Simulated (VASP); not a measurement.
How long does HSE06 take for KCuH2?

The system is a crystal of composition KCuH2. A run at the HSE06 level (8 atoms, 2×2×1 k mesh) finished in 3.9 min in VASP, with 1 MPI rank on an Intel Xeon.

Cell: 8 atoms, space group P4_2/mmc, edges of 4.787, 4.787 and 8.051 Å, angles of 90°, 23.07 Å³ per atom. Single point with forces and stress, run with VASP 6.6.1. Settings: plane waves to 520 eV with PAW (Cu, H, K_sv); a 2×2×1 k mesh; no spin polarisation. HSE06 took 3.9 min with 1 MPI rank on an Intel Xeon. Result: no gap, pressure −2.8 GPa, largest force 2.271 eV/Å.

The forces show that the atoms are well away from equilibrium. The time of HSE06 includes a first step with PBE, which took 19 s.

Another cell: 8 atoms, space group P4_2/mmc, edges of 4.875, 4.875 and 7.553 Å, angles of 90°, 22.43 Å³ per atom. Single point with forces and stress, computed with VASP 6.6.1. Settings: plane waves to 660 eV with PAW (Cu, H, K_sv); a 7×7×5 k mesh; no spin polarisation. r²SCAN took 10 min with 1 MPI rank on an Intel Xeon. Result: no gap, pressure −4.4 GPa, largest force 1.335 eV/Å.

The forces show that the atoms are well away from equilibrium. The time of r²SCAN includes a first step with PBE, which took 3.0 min.

Each step of the HSE06 run was launched with:
    mpirun -np 1 vasp_std > vasp.out

Times are wall-clock times, each measured once on a shared host, where other jobs can slow it. The 2×2×1 mesh is coarse, and a denser one would cost more. Results belong to these settings; their convergence is not shown here.
